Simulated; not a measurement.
C4H14AlN3: results and run times by method

C4H14AlN3 has 22 atoms, and is taken here as neutral and with spin multiplicity 1. A run at the CCSD(T)/def2-TZVPP level needed 26 s, on one NVIDIA H100 GPU and 4 threads of an AMD EPYC 7R13 (Zen 3).

Neighbour distances: Al–N 1.78 to 1.79 Å, C–N 1.44 Å, N–H 1.01 Å, C–H 1.10 to 1.11 Å. Single points, computed with an electronic-structure code. Settings: def2-TZVPP. Each one ran with one NVIDIA H100 GPU and 4 threads of an AMD EPYC 7R13 (Zen 3).

Method     Energy (hartree)  Dipole (D)  Wall time  Notes
PBE-D4     −567.20602        0.59        2.1 s      also forces
r²SCAN-D4  −567.54188        0.58        3.3 s      also forces
B3LYP-D4   −567.82298        0.56        2.8 s      also forces
PBE0-D4    −567.26631        0.56        2.6 s      also forces
ωB97M-V    −567.58217        0.56        4.5 s      also forces
PBE-QIDH   −567.12290        –           3.5 s
MP2        −566.52571        –           1.9 s
CCSD(T)    −566.65364        –           26 s

No ratio to PBE-D4 is drawn for the higher levels, because of different settings or a GPU on a shared host.

Times are wall-clock times, each measured once on a host shared with other jobs, which makes it rough. Other jobs may have used the GPU too. The program was a development build of December 2026, and later builds may differ in speed. Unless noted, its times include a search for a lower state from other starts. Results belong to these settings; their convergence is not shown here.
